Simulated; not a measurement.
# How long does PBE0 take for C2H6FO2Sc?

C2H6FO2Sc has 12 atoms, and is taken here as neutral and with spin multiplicity 3, which need not be its ground state. A run at the PBE0/def2-SVPD level (191 basis functions) took 52 s, on 2 threads of an Arm Neoverse V2. Every run below took under a minute.

Neighbour distances: Sc–F 1.84 Å, Sc–O 1.86 Å, C–O 1.38 Å, C–H 1.11 Å. Single point, computed with an electronic-structure code. Settings: def2-SVPD (191 functions); unrestricted. PBE0 took 52 s on 2 threads of an Arm Neoverse V2. Result: energy −1089.98451 hartree.

Another geometry was used too. Neighbour distances: Sc–F 1.79 Å, Sc–O 1.79 Å, C–O 1.40 Å, C–H 1.10 Å. Single point, run with an electronic-structure code. Settings: def2-SVP (131 functions); unrestricted; no search from other starts. r²SCAN-D4 took 14 s on 2 threads of an Arm Neoverse V2. Result: energy −1090.29097 hartree.

The PBE0/def2-SVPD run was launched with `dft run input.yaml --threads 2 --pin off --max-ram 6090MiB --events-out events.jsonl --progress --plain --runs-dir runs`.

Each time is the wall time of a single run on a shared host, where other jobs can slow it. The times of the program are those of a development build of December 2026. Unless noted, its times include a search for a lower state from other starts. Results belong to these settings; their convergence is not shown here.
